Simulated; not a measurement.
What r²SCAN and CCSD(T) cost for GePHO2

GePHO2 (SMILES [O]1[P]2[O][GeH]12) has 5 atoms, and is taken here as neutral and with spin multiplicity 1. A run at the CCSD(T)/def2-TZVP level (153 basis functions) took 72 s, on 1 thread of an Arm Neoverse V1.

Neighbour distances: Ge–P 2.69 Å, Ge–O 2.07 Å, P–O 1.55 Å, Ge–H 1.60 Å. Single points, computed with an electronic-structure code. Each one ran with 1 thread of an Arm Neoverse V1.

Method   Basis                       Energy (hartree)  Correlation energy (hartree)  HOMO–LUMO gap (eV)  Dipole (D)  Wall time  Notes
PBE0     def2-TZVPD (186 functions)  −2568.98910       –                             4.27                0.61        10 s       also forces
CCSD(T)  def2-TZVP (153 functions)   −2567.42621       −0.88418                      –                   –           72 s       16 frozen orbitals

No ratio is drawn from the two times, since the runs differ in settings.

Another geometry was used too. Neighbour distances: Ge–P 2.73 Å, Ge–O 2.12 Å, P–O 1.53 Å, Ge–H 1.63 Å. Single point, run with an electronic-structure code. Settings: def2-SVP (83 functions); no search from other starts. r²SCAN-D4 took 2.2 s on 1 thread of an Arm Neoverse V1. Result: energy −2568.84956 hartree.

The CCSD(T)/def2-TZVP run was launched with:
    dft run input.yaml --threads 1 --pin off --max-ram 2610MiB --events-out events.jsonl --progress --plain --runs-dir runs

Each time is the wall time of a single run on a shared host, where other jobs can slow it. The times of the program are those of a development build of December 2026. Unless noted, its times include a search for a lower state from other starts. Results belong to these settings; their convergence is not shown here.
